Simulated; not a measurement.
# Timings for LaPt2Si2: PBE and r²SCAN

The system is a crystal of composition LaPt2Si2. A relaxation of cell and atoms at the r²SCAN level (10 atoms, 8×8×4 k mesh) finished in 80 s, on 4 threads of an Arm Neoverse V1. Every run below took under five minutes.

Starting cell: 10 atoms, space group P4/nmm, edges of 4.306, 4.306 and 9.869 Å, angles of 90°, 18.30 Å³ per atom. Relaxations of cell and atoms, computed with an electronic-structure code. Settings: no spin polarisation. Each one ran with 4 threads of an Arm Neoverse V1.

| Method | Basis | k mesh | Relaxed volume (Å³/atom) | Gap (eV) | Wall time | Notes |
| --- | --- | --- | --- | --- | --- | --- |
| PBE | PAW, 420 eV | 6×6×2 | 18.51 | none | 19 s |  |
| r²SCAN | PAW, 500 eV | 8×8×4 | 18.28 | none | 80 s | also fields on a grid |

No ratio is drawn from the two times, since the runs differ in settings.

The r²SCAN run was launched with `dft run input.yaml --threads 4 --pin off --max-ram 10240MiB --backend cpu --events-out ev --progress --plain --runs-dir out`.

Each time is the wall time of a single run on a host shared with other jobs, which makes it rough. The program was a development build of December 2026, and later builds may differ in speed. The results hold for the settings shown, and need not be converged.
